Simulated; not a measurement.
What PBE and CCSD(T) cost for C2H19Ge2NSi7Zn

C2H19Ge2NSi7Zn has 32 atoms, and is taken here as neutral and with spin multiplicity 1. A run at the CCSD(T)/def2-SVP level (293 basis functions) took 23 s, on one NVIDIA H100 GPU and 11 threads of an AMD EPYC 7R13 (Zen 3).

Neighbour distances include: Ge–Ge 2.47 Å, Ge–Si 2.39 to 2.41 Å, Ge–N 1.83 Å, Zn–N 1.84 Å. Single points, computed with an electronic-structure code. Each one ran with one NVIDIA H100 GPU and 11 threads of an AMD EPYC 7R13 (Zen 3).

Method     Basis                     Energy (hartree)  Dipole (D)  Wall time  Notes
LDA        def2-TZVPP                −8083.91545       1.57        8.0 s      also forces
PBE-D4     def2-TZVPP                −8100.40568       1.70        11 s       also forces
B97M-V     def2-TZVPP                −8100.83862       1.92        13 s       also forces
r²SCAN-D4  def2-TZVPP                −8102.21023       1.62        8.8 s      also forces
B3LYP-D4   def2-TZVPP                −8102.84315       1.60        12 s       also forces
PBE0-D4    def2-TZVPP                −8100.75094       1.64        9.7 s      also forces
ωB97M-V    def2-TZVPP                −8101.90777       1.52        14 s       also forces
PBE-QIDH   def2-TZVPP                −8099.18455       –           13 s
MP2        def2-TZVPP                −8094.95438       –           9.3 s
CCSD(T)    def2-SVP (293 functions)  −8092.98135       –           23 s

No ratio to PBE-D4/def2-TZVPP is drawn for the higher levels, because of different settings or a GPU on a shared host.

Times are wall-clock times, each measured once on a shared host, where other jobs can slow it. Other jobs may have used the GPU too. The program was a development build of December 2026, and later builds may differ in speed. Unless noted, its times include a search for a lower state from other starts. Results belong to these settings; their convergence is not shown here.
